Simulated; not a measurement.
# What r²SCAN and PBE0 cost for CH2AlBr2F

CH2AlBr2F (SMILES [F][Al-]1([Br])[CH2][Br+]1) has 7 atoms, and is taken here as neutral and with spin multiplicity 3, which need not be its ground state. A run at the PBE0/def2-TZVPD level (252 basis functions) needed 44 s, on 2 threads of an Arm Neoverse V1.

Neighbour distances include: Al–Br 2.26 to 2.75 Å, C–Br 2.07 Å, Al–F 1.68 Å, Al–C 1.95 Å. Single point, run with an electronic-structure code. Settings: def2-TZVPD (252 functions); unrestricted. PBE0 took 44 s on 2 threads of an Arm Neoverse V1. Result: energy −5529.10634 hartree.

Another geometry was used too. Neighbour distances include: Al–Br 2.24 to 2.52 Å, C–Br 2.04 Å, Al–F 1.64 Å, Al–C 1.99 Å. Single point, run with an electronic-structure code. Settings: def2-SVP (120 functions); unrestricted; no search from other starts. r²SCAN-D4 took 5.7 s on 2 threads of an Arm Neoverse V1. Result: energy −5528.96824 hartree.

The PBE0/def2-TZVPD run was launched with `dft run input.yaml --threads 2 --pin off --max-ram 4350MiB --events-out events.jsonl --progress --plain --runs-dir runs`.

Times are wall-clock times, each measured once on a host shared with other jobs, which makes it rough. The times of the program are those of a development build of December 2026. Unless noted, its times include a search for a lower state from other starts. Results belong to these settings; their convergence is not shown here.
